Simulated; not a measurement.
# The cost of calculations on LiAl47O72

The system is a supercell of composition LiAl47O72 with a charge of −2 per cell. A run at the HSE06 level (120 atoms, 1×1×1 shifted k mesh) took 33 s, on one NVIDIA GB300 GPU and 8 threads of an Arm Neoverse V2. Every run below took under a minute.

Cell: 120 atoms, edges of 9.548, 9.548 and 13.014 Å, angles of 90°, 90° and 120°, 8.56 Å³ per atom. Single point with forces, populations and analysis of states, run with an electronic-structure code. Settings: plane waves to 420 eV with PAW; a 1×1×1 shifted k mesh; no spin polarisation; symmetry off. HSE06 took 33 s on one NVIDIA GB300 GPU and 8 threads of an Arm Neoverse V2. Result: gap 8.65 eV, largest force 0.194 eV/Å.

Starting cell: 120 atoms, edges of 9.548, 9.548 and 13.014 Å, angles of 90°, 90° and 120°, 8.56 Å³ per atom. Its atoms' positions may differ from those above. Relaxation of the atoms, run with an electronic-structure code. Further output: populations. Settings: plane waves to 420 eV with PAW; a 1×1×1 shifted k mesh; no spin polarisation; symmetry off. PBEsol took 9.4 s on one NVIDIA GB300 GPU and 8 threads of an Arm Neoverse V2. Result: gap 6.62 eV.

The HSE06 run was launched with `dft run in.yaml --threads 8 --pin off --max-ram 118750MiB --runs-dir r --events-out ev --progress --plain --backend cuda --devices 0,`.

Each time is the wall time of a single run on a shared host, where other jobs can slow it. Other jobs may have used the GPU too. The times of the program are those of a development build of December 2026. Gaps lie between the cell's highest filled and lowest empty level on the k mesh. The 1×1×1 mesh is coarse, and a denser one would cost more. The results hold for the settings shown, and need not be converged.
